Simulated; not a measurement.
# Timings for TaTe: PBE and r²SCAN

The system is a crystal of composition TaTe. A run at the r²SCAN level (2 atoms, 10×10×10 k mesh) needed 55 s, on 2 threads of an Arm Neoverse N1. Every run below took under a minute.

Cell: 2 atoms, space group F-43m, edges of 4.469 Å, angles of 60°, 31.55 Å³ per atom. Single points with forces, stress and populations, computed with an electronic-structure code. Settings: a 10×10×10 k mesh; spin-polarised. Each one ran with 2 threads of an Arm Neoverse N1.
- PBE (plane waves to 420 eV with PAW): 16 s; no gap, pressure 0.0 GPa, net moment 2.07 μB
- r²SCAN (plane waves to 500 eV with PAW; also fields on a grid): 55 s; no gap, pressure −0.1 GPa, net moment 2.33 μB

No ratio is drawn from the two times, since the runs differ in settings.

The r²SCAN run was launched with `dft run input.yaml --threads 2 --pin off --max-ram 2662MiB --backend cpu --events-out ev --progress --plain --runs-dir out`.

Times are wall-clock times, each measured once on a shared host, where other jobs can slow it. The times of the program are those of a development build of December 2026. With spin, its times can include a search for a lower state. The results hold for the settings shown, and need not be converged.
